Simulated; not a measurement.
# C6H8S at 2 levels of theory: results, times and hardware

C6H8S (SMILES C=CC=CC=CS) has 15 atoms, and is taken here as neutral and with spin multiplicity 3, which need not be its ground state. A run at the PBE0/def2-SVPD level (211 basis functions) took 17 s, on 2 threads of an Arm Neoverse V2. Every run below took under a minute.

Neighbour distances: C–S 1.76 Å, C–C 1.35 to 1.44 Å, S–H 1.35 Å, C–H 1.09 to 1.10 Å. Single point, computed with an electronic-structure code. Settings: def2-SVPD (211 functions); unrestricted. PBE0 took 17 s on 2 threads of an Arm Neoverse V2. Result: energy −630.80702 hartree.

Another geometry was used too. Neighbour distances: C–S 1.74 Å, C–C 1.33 to 1.44 Å, S–H 1.33 Å, C–H 1.08 Å. Single point, run with an electronic-structure code. Settings: def2-SVP (142 functions); unrestricted; no search from other starts. r²SCAN-D4 took 7.5 s on 2 threads of an Arm Neoverse V2. Result: energy −631.04412 hartree.

The PBE0/def2-SVPD run was launched with `dft run input.yaml --threads 2 --pin off --max-ram 5220MiB --events-out events.jsonl --progress --plain --runs-dir runs`.

Each time is the wall time of a single run on a shared host, where other jobs can slow it. The program was a development build of December 2026, and later builds may differ in speed. Unless noted, its times include a search for a lower state from other starts. Results belong to these settings; their convergence is not shown here.
